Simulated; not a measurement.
# The cost of calculations on As3

As3 has 3 atoms, and is taken here with a charge of −1 and with spin multiplicity 5, which need not be its ground state. A run at the RPA@PBE/def2-TZVPD level (162 basis functions) finished in 3.1 s, on 4 threads of an Arm Neoverse V2, building on an earlier run. Every run below took under a minute.

Neighbour distances: As–As 2.39 Å. Single points, computed with an electronic-structure code. Settings: unrestricted; no search from other starts. Each one ran with 4 threads of an Arm Neoverse V2.

| Method | Basis | Energy (hartree) | Correlation energy (hartree) | Wall time | Notes |
| --- | --- | --- | --- | --- | --- |
| PBE-D4 | def2-TZVPD (162 functions) | −6706.65905 | – | 2.0 s | started from an earlier run |
| revPBE-D4 | def2-TZVPD (162 functions) | −6707.13564 | – | 2.3 s | started from an earlier run |
| r²SCAN-D4 | def2-TZVPD (162 functions) | −6707.63294 | – | 4.9 s | started from an earlier run |
| HF | STO-3G (54 functions) | −6627.73434 | – | 0.25 s |  |
| PBE0-D4 | def2-TZVPD (162 functions) | −6706.84628 | – | 4.1 s | started from an earlier run |
| r²SCAN0-D4 | def2-TZVPD (162 functions) | −6707.59349 | – | 7.5 s | started from an earlier run |
| ωB97M-V | def2-TZVPD (162 functions) | −6707.27548 | – | 12 s | started from an earlier run |
| PBE-QIDH | def2-TZVPD (162 functions) | −6705.86639 | – | 5.5 s | 27 frozen orbitals; started from an earlier run |
| MP2 | def2-TZVPD (162 functions) | −6703.36633 | −0.71205 | 3.2 s | 27 frozen orbitals; started from an earlier run |
| RPA@PBE | def2-TZVPD (162 functions) | −6703.67531 | −1.09271 | 3.1 s | 27 frozen orbitals; started from an earlier run |

No ratio to PBE-D4/def2-TZVPD is drawn for the higher levels, because of a start from an earlier run. The highest filled level lies above zero in at least one run, where the extra charge is then held only by the finite basis.

The RPA@PBE/def2-TZVPD run was launched with `dft run in.yaml --threads 4 --pin off --events-out ev --progress --plain --max-ram 3916MiB`.

Times are wall-clock times, each measured once on a host shared with other jobs, which makes it rough. The program was a development build of December 2026, and later builds may differ in speed. Results belong to these settings; their convergence is not shown here.
